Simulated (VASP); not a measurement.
# How long does r²SCAN take for Ni5Cu?

The system is a crystal of composition Ni5Cu. A run at the r²SCAN level (6 atoms, 14×14×4 k mesh) took 56 min in VASP, with 1 MPI rank on an AMD EPYC (Zen 5).

Cell: 6 atoms, space group P4/mmm, edges of 2.499, 2.499 and 10.618 Å, angles of 90°, 11.05 Å³ per atom. Single points with forces, stress and populations, run with VASP 6.6.1. Settings: a 14×14×4 k mesh; spin-polarised. Each run used 1 MPI rank on an AMD EPYC (Zen 5).
- PBE (plane waves to 520 eV with PAW (Cu, Ni)): 9.0 min; no gap, pressure 0.0 GPa, largest force 0.012 eV/Å, net moment 2.79 μB
- PBEsol-D3(BJ) (plane waves to 600 eV with PAW (Cu, Ni)): 11 min; no gap, pressure −15.6 GPa, largest force 0.051 eV/Å, net moment 2.79 μB
- r²SCAN (plane waves to 660 eV with PAW (Cu, Ni)): 56 min; no gap, pressure −6.5 GPa, largest force 0.075 eV/Å, net moment 3.46 μB

No ratio to PBE is drawn for r²SCAN, since the runs differ in settings. The time of r²SCAN includes a first step with PBE, which took 14 min.

Each step of the r²SCAN run was launched with `mpirun -np 1 vasp_std > vasp.out`.

Each time is the wall time of a single run on a host shared with other jobs, which makes it rough. The results hold for the settings shown, and need not be converged.
